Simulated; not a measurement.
# Ba8BeZr8O24: results and run times by method

The system is a supercell of composition Ba8BeZr8O24 with a charge of +1 per cell. A run at the HSE06 level (41 atoms, 1×1×1 shifted k mesh) needed 15 s, on one NVIDIA GB200 GPU and 8 threads of an Arm Neoverse V2. Every run below took under a minute.

Cell: 41 atoms, edges of 8.362 Å, angles of 90°, 14.26 Å³ per atom. Single point with forces, populations and analysis of states, computed with an electronic-structure code. Settings: plane waves to 420 eV with PAW; a 1×1×1 shifted k mesh; spin-polarised; symmetry off. HSE06 took 15 s on one NVIDIA GB200 GPU and 8 threads of an Arm Neoverse V2. Result: gap 0.45 eV, largest force 0.323 eV/Å, net moment 1.00 μB.

At one k point in this cell, the results of HSE06 may be off.

Starting cell: 41 atoms, edges of 8.362 Å, angles of 90°, 14.26 Å³ per atom. Its atoms' positions may differ from those above. Relaxation of the atoms, run with an electronic-structure code. Further output: populations. Settings: plane waves to 420 eV with PAW; a 1×1×1 shifted k mesh; spin-polarised; symmetry off. PBEsol took 15 s on one NVIDIA GB200 GPU and 8 threads of an Arm Neoverse V2. Result: gap 0.08 eV, net moment 1.00 μB.

The HSE06 run was launched with `dft run in.yaml --threads 8 --pin off --max-ram 118750MiB --runs-dir r --events-out ev --progress --plain --backend cuda --devices 0, --max-vram 170GiB`.

Times are wall-clock times, each measured once on a host shared with other jobs, which makes it rough. Other jobs may have used the GPU too. The program was a development build of December 2026, and later builds may differ in speed. With spin, its times can include a search for a lower state. Gaps lie between the cell's highest filled and lowest empty level on the k mesh. The 1×1×1 mesh is coarse, and a denser one would cost more. The results hold for the settings shown, and need not be converged.
